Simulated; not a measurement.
# What r²SCAN and B3LYP cost for AlH4Cl

AlH4Cl has 6 atoms, and is taken here as neutral and with spin multiplicity 1. A geometry optimisation at the B3LYP/def2-SVP level (56 basis functions) took 20 s, on 1 thread of an Arm Neoverse V1. Every run below took under a minute.

Neighbour distances at the start: Cl–H 1.34 Å, Al–H 1.57 to 1.58 Å. No bond of normal length joins AlH3 and HCl, which come within 1.86 Å. Geometry optimisation, run with an electronic-structure code. Settings: def2-SVP (56 functions). B3LYP took 20 s on 1 thread of an Arm Neoverse V1. Result: energy −704.82598 hartree, dipole 2.66 D.

Neighbour distances at the start: Cl–H 1.34 Å, Al–H 1.57 to 1.58 Å. No bond of normal length joins AlH3 and HCl, which come within 1.86 Å. Geometry optimisation, computed with an electronic-structure code. Settings: def2-mTZVP (56 functions). r²SCAN-D4 took 38 s on 1 thread of an Arm Neoverse V1. Result: energy −704.94693 hartree, dipole 2.72 D.

The B3LYP/def2-SVP run was launched with `dft run input.yaml --threads 1 --pin off --max-ram 2048MiB --backend cpu --events-out ev --progress --plain --runs-dir out`.

Times are wall-clock times, each measured once on a shared host, where other jobs can slow it. The program was a development build of December 2026, and later builds may differ in speed. Unless noted, its times include a search for a lower state from other starts. Results belong to these settings; their convergence is not shown here.
